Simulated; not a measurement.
# C2H7SZn: results and run times by method

C2H7SZn has 11 atoms, and is taken here with a charge of +1 and with spin multiplicity 1. A run at the r²SCAN-D4/def2-SVP level (112 basis functions) finished in 2.5 s, on 2 threads of an Intel Xeon at 2.7 GHz. Every run below took under ten seconds.

Neighbour distances include: Zn–C 2.12 Å, C–C 1.40 Å, Zn–H 1.49 Å, S–H 1.34 Å. No bond of normal length joins C2H5Zn and H2S, which come within 2.35 Å. Single points, computed with an electronic-structure code. Each one ran with 2 threads of an Intel Xeon at 2.7 GHz.

| Method | Basis | Energy (hartree) | Wall time | Notes |
| --- | --- | --- | --- | --- |
| r²SCAN-D4 | def2-SVP (112 functions) | −2257.17099 | 2.5 s | no search from other starts |
| HF | STO-3G (44 functions) | −2229.01040 | 1.4 s |  |

No cost ratio is given, since the runs differ in settings.

The r²SCAN-D4/def2-SVP run was launched with `dft run input.yaml --threads 2 --pin off --max-ram 4350MiB --events-out events.jsonl --progress --plain --runs-dir runs`.

Each time is the wall time of a single run on a shared host, where other jobs can slow it. The times of the program are those of a development build of December 2026. Unless noted, its times include a search for a lower state from other starts. The results hold for the settings shown, and need not be converged.
